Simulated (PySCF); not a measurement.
# How long does PBE0 take for C2H10GeNP?

C2H10GeNP (SMILES C[N](C)[GeH2][PH2]) has 15 atoms, and is taken here as neutral and with spin multiplicity 1. An NMR calculation at the PBE0/pcSseg-2 level (354 basis functions) took 60 s in PySCF, on 1 thread of an Arm Neoverse V2. Every run below took under five minutes.

Neighbour distances include: Ge–P 2.32 Å, Ge–N 1.84 Å, C–N 1.44 Å, Ge–H 1.54 to 1.55 Å. TDDFT calculation with polarisability, run with PySCF 2.14.0 (with in-house routines). Settings: def2-SVPD (202 functions); density fitting; continuum solvent, chloroform. CAM-B3LYP (6 singlets) took 29 s on 1 thread of an Arm Neoverse V2. Result: lowest singlet excitation 5.48 eV, HOMO–LUMO gap 8.36 eV.

The geometry is the same as above. NMR calculation, run with PySCF 2.14.0 (with in-house routines). Settings: pcSseg-2 (354 functions); density fitting. PBE0 took 60 s on 1 thread of an Arm Neoverse V2. Result: mean C shielding 140.5 ppm, mean H shielding 28.34 ppm, HOMO–LUMO gap 6.19 eV.

Each time is the wall time of a single run on a host shared with other jobs, which makes it rough. The results hold for the settings shown, and need not be converged.
